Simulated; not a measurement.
How long does PBE0 take for C2H6Cl3GaSe?

C2H6Cl3GaSe has 13 atoms, and is taken here as neutral and with spin multiplicity 3, which need not be its ground state. A run at the PBE0-D4/def2-TZVP level (305 basis functions) finished in 56 s, on 4 threads of an Arm Neoverse V1. Every run below took under five minutes.

Neighbour distances: Ga–Se 2.53 Å, Ga–Cl 2.16 to 2.18 Å, C–Se 1.95 Å, C–H 1.10 Å. Single points, computed with an electronic-structure code. Settings: def2-TZVP (305 functions); unrestricted; no search from other starts. Each run used 4 threads of an Arm Neoverse V1.

Method     Energy (hartree)  Wall time  Notes
PBE-D4     −5785.60345       22 s       started from an earlier run
r²SCAN-D4  −5786.75650       71 s       started from an earlier run
PBE0-D4    −5785.82936       56 s

No ratio to PBE-D4 is drawn for r²SCAN-D4 or PBE0-D4, because of different settings or a start from an earlier run.

The PBE0-D4 run was launched with:
    dft run in.yaml --threads 4 --pin off --events-out ev --progress --plain --max-ram 4787MiB

Times are wall-clock times, each measured once on a shared host, where other jobs can slow it. The program was a development build of December 2026, and later builds may differ in speed. The results hold for the settings shown, and need not be converged.
